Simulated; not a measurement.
# What HF and r²SCAN cost for C3H5AlZn

C3H5AlZn has 10 atoms, and is taken here as neutral and with spin multiplicity 1. A run at the r²SCAN-D4/def2-SVP level (116 basis functions) finished in 4.8 s, on 2 threads of an Intel Xeon at 2.5 GHz (Skylake/Cascade Lake). Every run below took under ten seconds.

Neighbour distances include: Zn–Al 2.50 Å, Al–C 2.06 Å, C–C 1.22 to 1.42 Å, Al–H 1.57 Å. Single points, computed with an electronic-structure code. Each run used 2 threads of an Intel Xeon at 2.5 GHz (Skylake/Cascade Lake).

| Method | Basis | Energy (hartree) | HOMO–LUMO gap (eV) | Wall time | Notes |
| --- | --- | --- | --- | --- | --- |
| r²SCAN-D4 | def2-SVP (116 functions) | −2138.52618 | 3.11 | 4.8 s | no search from other starts |
| HF | STO-3G (47 functions) | −2111.30588 | – | 3.9 s |  |

No ratio is drawn from the two times, since the runs differ in settings.

The r²SCAN-D4/def2-SVP run was launched with `dft run input.yaml --threads 2 --pin off --max-ram 4350MiB --events-out events.jsonl --progress --plain --runs-dir runs`.

Times are wall-clock times, each measured once on a shared host, where other jobs can slow it. The times of the program are those of a development build of December 2026. Unless noted, its times include a search for a lower state from other starts. The results hold for the settings shown, and need not be converged.
